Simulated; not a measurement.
Timings for C7H15Br: PBEsol and B3LYP

C7H15Br (SMILES CCCCCCCBr) has 23 atoms, and is taken here as neutral and with spin multiplicity 3, which need not be its ground state. A run at the B3LYP-D4/def2-TZVP level (355 basis functions) finished in 56 s, on 4 threads of an Arm Neoverse V2.

Neighbour distances: C–Br 1.98 Å, C–C 1.51 to 1.53 Å, C–H 1.09 to 1.10 Å. Single point with forces, computed with an electronic-structure code. Settings: def2-TZVP (355 functions); unrestricted. B3LYP-D4 took 56 s on 4 threads of an Arm Neoverse V2. Result: energy −2849.91009 hartree, dipole 1.01 D.

Another geometry was used too. Neighbour distances: C–Br 1.84 Å, C–C 1.37 to 1.70 Å, C–H 0.86 to 1.28 Å. No bond of normal length joins C7H14Br and H, which come within 1.38 Å. The geometry need not be a minimum. Single point, computed with an electronic-structure code. Settings: x2c-TZVPPall (475 functions); unrestricted. PBEsol-D4 took 28 s on one NVIDIA H100 GPU and 4 threads of an AMD EPYC 7R13 (Zen 3). Result: energy −2878.07761 hartree.

The B3LYP-D4/def2-TZVP run was launched with:
    dft run input.yaml --threads 4 --pin off --max-ram 11264MiB --backend cpu --events-out ev --progress --plain --runs-dir out

Each time is the wall time of a single run on a host shared with other jobs, which makes it rough. Other jobs may have used the GPU too. The program was a development build of December 2026, and later builds may differ in speed. Unless noted, its times include a search for a lower state from other starts. Results belong to these settings; their convergence is not shown here.
